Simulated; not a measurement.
The cost of calculations on Si2H3S

Si2H3S (SMILES [SiH2]=[Si]S) has 6 atoms, and is taken here as neutral and with spin multiplicity 2. A run at the r²SCAN-D4/def2-SVP level (69 basis functions) needed 3.6 s, on 1 thread of an Arm Neoverse V2. Every run below took under ten seconds.

Neighbour distances: Si–S 2.25 Å, Si–Si 2.22 Å, S–H 1.32 Å, Si–H 1.48 Å. Single points, run with an electronic-structure code. Settings: unrestricted. Each one ran with 1 thread of an Arm Neoverse V2.

Method     Basis                    Energy (hartree)  Wall time  Notes
r²SCAN-D4  def2-SVP (69 functions)  −978.53018        3.6 s      no search from other starts
HF         STO-3G (30 functions)    −966.01920        0.28 s

No cost ratio is given, since the runs differ in settings.

The r²SCAN-D4/def2-SVP run was launched with:
    dft run input.yaml --threads 1 --pin off --max-ram 2610MiB --events-out events.jsonl --progress --plain --runs-dir runs

Each time is the wall time of a single run on a shared host, where other jobs can slow it. The program was a development build of December 2026, and later builds may differ in speed. Unless noted, its times include a search for a lower state from other starts. Results belong to these settings; their convergence is not shown here.
